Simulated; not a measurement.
# The cost of calculations on CH10N2OSi2

CH10N2OSi2 (SMILES CO[SiH2]N[SiH2]N) has 16 atoms, and is taken here as neutral and with spin multiplicity 1. A run at the CCSD(T)/def2-SVP level (142 basis functions) finished in 13 s, on 2 threads of an Intel Xeon 6975P-C (Granite Rapids).

Neighbour distances include: Si–O 1.68 Å, Si–N 1.72 to 1.76 Å, C–O 1.41 Å, Si–H 1.49 to 1.50 Å. Single points, computed with an electronic-structure code. Hardware for each run: 2 threads of an Intel Xeon 6975P-C (Granite Rapids).

| Method | Basis | Energy (hartree) | Correlation energy (hartree) | Wall time | Notes |
| --- | --- | --- | --- | --- | --- |
| MP2 | def2-TZVPP (348 functions) | −806.65613 | −1.08774 | 9.0 s | 14 frozen orbitals |
| CCSD(T) | def2-SVP (142 functions) | −806.03423 | −0.95628 | 13 s | 14 frozen orbitals |

No ratio is drawn from the two times, since the runs differ in settings.

Another geometry was used too. Neighbour distances include: Si–O 1.62 Å, Si–N 1.72 to 1.73 Å, C–O 1.39 Å, Si–H 1.46 to 1.47 Å. Single point, run with an electronic-structure code. Settings: def2-SVP (142 functions); no search from other starts. r²SCAN-D4 took 1.6 s on 2 threads of an Intel Xeon 6975P-C (Granite Rapids). Result: energy −807.39696 hartree, HOMO–LUMO gap 6.23 eV.

The CCSD(T)/def2-SVP run was launched with `dft run input.yaml --threads 2 --pin off --max-ram 5220MiB --events-out events.jsonl --progress --plain --runs-dir runs`.

Each time is the wall time of a single run on a shared host, where other jobs can slow it. The program was a development build of December 2026, and later builds may differ in speed. Unless noted, its times include a search for a lower state from other starts. Results belong to these settings; their convergence is not shown here.
